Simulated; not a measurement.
# The cost of calculations on Sr5Te5

Sr5Te5 has 10 atoms, and is taken here with a charge of +1 and with spin multiplicity 2. A run at the PBE0-D4/def2-SVP level (245 basis functions) needed 27 s, on 4 threads of an Intel Xeon Platinum 8488C (Sapphire Rapids), building on an earlier run.

Neighbour distances: Sr–Te 3.05 Å. Single points, run with an electronic-structure code. Settings: def2-SVP (245 functions); unrestricted; no search from other starts; core potential; started from an earlier run. Each run used 4 threads of an Intel Xeon Platinum 8488C (Sapphire Rapids).

| Method | Energy (hartree) | Wall time | Notes |
| --- | --- | --- | --- |
| PBE-D4 | −1493.91006 | 15 s | also forces |
| r²SCAN-D4 | −1494.55732 | 29 s |  |
| PBE0-D4 | −1493.97887 | 27 s |  |

No ratio to PBE-D4 is drawn for r²SCAN-D4 or PBE0-D4, since the runs differ in settings.

The PBE0-D4 run was launched with `dft run in.yaml --threads 4 --pin off --events-out ev --progress --plain --max-ram 6963MiB`.

Each time is the wall time of a single run on a shared host, where other jobs can slow it. The times of the program are those of a development build of December 2026. The results hold for the settings shown, and need not be converged.
